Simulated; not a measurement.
# Timings for CH5: PBE, CCSD(T) and more

CH5 has 6 atoms, and is taken here as neutral and with spin multiplicity 2. A run at the CCSD(T)/def2-TZVPP level (101 basis functions) needed 4.8 s, on 2 threads of an AMD EPYC 7R43 (Zen 3). Every run below took under ten seconds.

Neighbour distances: C–H 1.08 Å, H–H 0.75 Å. No bond of normal length joins H2 and CH3, which come within 2.88 Å. Single points, computed with an electronic-structure code. Settings: unrestricted. Hardware for each run: 2 threads of an AMD EPYC 7R43 (Zen 3).

| Method | Basis | Energy (hartree) | Correlation energy (hartree) | Wall time | Notes |
| --- | --- | --- | --- | --- | --- |
| LDA | def2-TZVPP (101 functions) | −40.57981 | – | 0.70 s |  |
| PBE-D4 | def2-TZVPP (101 functions) | −40.95686 | – | 1.2 s |  |
| B97M-V | def2-TZVPP (101 functions) | −41.02507 | – | 2.9 s |  |
| r²SCAN-D4 | def2-TZVPP (101 functions) | −41.00078 | – | 1.9 s |  |
| HF | STO-3G (10 functions) | −40.19290 | – | 0.10 s |  |
| B3LYP-D4 | def2-TZVPP (101 functions) | −41.04151 | – | 1.0 s |  |
| PBE0-D4 | def2-TZVPP (101 functions) | −40.96975 | – | 1.1 s |  |
| ωB97M-V | def2-TZVPP (101 functions) | −40.98077 | – | 2.7 s |  |
| B2PLYP | def2-TZVPP (101 functions) | −40.98173 | – | 1.2 s | 1 frozen orbital |
| MP2 | def2-QZVPP (207 functions) | −40.91557 | −0.20194 | 2.8 s | 1 frozen orbital |
| RPA@PBE | def2-TZVPP (101 functions) | −41.07820 | −0.37594 | 1.2 s | 1 frozen orbital |
| CCSD(T) | def2-TZVPP (101 functions) | −40.93429 | −0.22329 | 4.8 s | 1 frozen orbital |

No ratio to PBE-D4/def2-TZVPP is drawn for the higher levels, because of different settings or searches for a lower state.

The CCSD(T)/def2-TZVPP run was launched with `dft run in.yaml --threads 2 --pin off --events-out ev --progress --plain --max-ram 4352MiB`.

Each time is the wall time of a single run on a host shared with other jobs, which makes it rough. The times of the program are those of a development build of December 2026. Unless noted, its times include a search for a lower state from other starts. Results belong to these settings; their convergence is not shown here.
